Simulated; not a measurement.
# CdAl35N35 at 3 levels of theory: results, times and hardware

The system is a supercell of composition CdAl35N35. A run at the HSE06 level (71 atoms, 1×1×1 shifted k mesh) took 93 s, on 8 threads of an Intel Xeon Platinum 8259CL (Cascade Lake), building on an earlier run. Every run below took under five minutes.

Cell: 71 atoms, edges of 9.389, 9.389 and 10.035 Å, angles of 90°, 90° and 120°, 10.79 Å³ per atom. Single points with forces, run with an electronic-structure code. Settings: a 1×1×1 shifted k mesh; no spin polarisation. Each one ran with 8 threads of an Intel Xeon Platinum 8259CL (Cascade Lake).
- PBE (plane waves to 420 eV with PAW (an earlier set); started from an earlier run): 3.8 s; gap 3.53 eV, largest force 0.005 eV/Å
- r²SCAN (plane waves to 500 eV with PAW (an earlier set)): 12 s; gap 3.96 eV, largest force 0.191 eV/Å
- HSE06 (plane waves to 420 eV with PAW (an earlier set); started from an earlier run; also populations and analysis of states): 93 s; gap 4.51 eV, largest force 0.360 eV/Å

No ratio to PBE is drawn for r²SCAN or HSE06, since the runs differ in settings. The gap is 0.98 eV wider with HSE06 than with PBE.

The HSE06 run was launched with `dft run input.yaml --threads 8 --pin off --max-ram 19783MiB --backend cpu --events-out ev --progress --plain --runs-dir out`.

Each time is the wall time of a single run on a host shared with other jobs, which makes it rough. The times of the program are those of a development build of December 2026. Gaps lie between the cell's highest filled and lowest empty level on the k mesh. The 1×1×1 mesh is coarse, and a denser one would cost more. Results belong to these settings; their convergence is not shown here.
